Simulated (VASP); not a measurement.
# How long does r²SCAN take for ReS?

The system is a crystal of composition ReS. A relaxation of cell and atoms at the r²SCAN level (4 atoms, 6×6×4 k mesh) finished in 8.3 min in VASP, with 1 MPI rank on an Intel Xeon Platinum 8488C (Sapphire Rapids).

Starting cell: 4 atoms, space group P6_3/mmc, edges of 3.372, 3.372 and 5.226 Å, angles of 90°, 90° and 120°, 12.86 Å³ per atom. Relaxations of cell and atoms, run with VASP 6.6.1. Settings: plane waves to 600 eV with PAW (Re, S); a 6×6×4 k mesh; no spin polarisation.
- PBE: 3.3 min with 1 MPI rank on an Intel Xeon; relaxed volume 15.28 Å³/atom, no gap
- PBEsol: 1.7 min with 1 MPI rank on an Intel Xeon; relaxed volume 14.54 Å³/atom, no gap
- r²SCAN: 8.3 min with 1 MPI rank on an Intel Xeon Platinum 8488C (Sapphire Rapids); relaxed volume 15.15 Å³/atom, no gap

No ratio to PBE is drawn for r²SCAN, since the runs differ in hardware and settings. The cell relaxes to 15.15 Å³ per atom with r²SCAN, against 15.28 with PBE. The time of r²SCAN includes a first step with PBE, which took 12 s.

Each step of the r²SCAN run was launched with `mpirun -np 1 vasp_std > vasp.out`.

Each time is the wall time of a single run on a shared host, where other jobs can slow it. The results hold for the settings shown, and need not be converged.
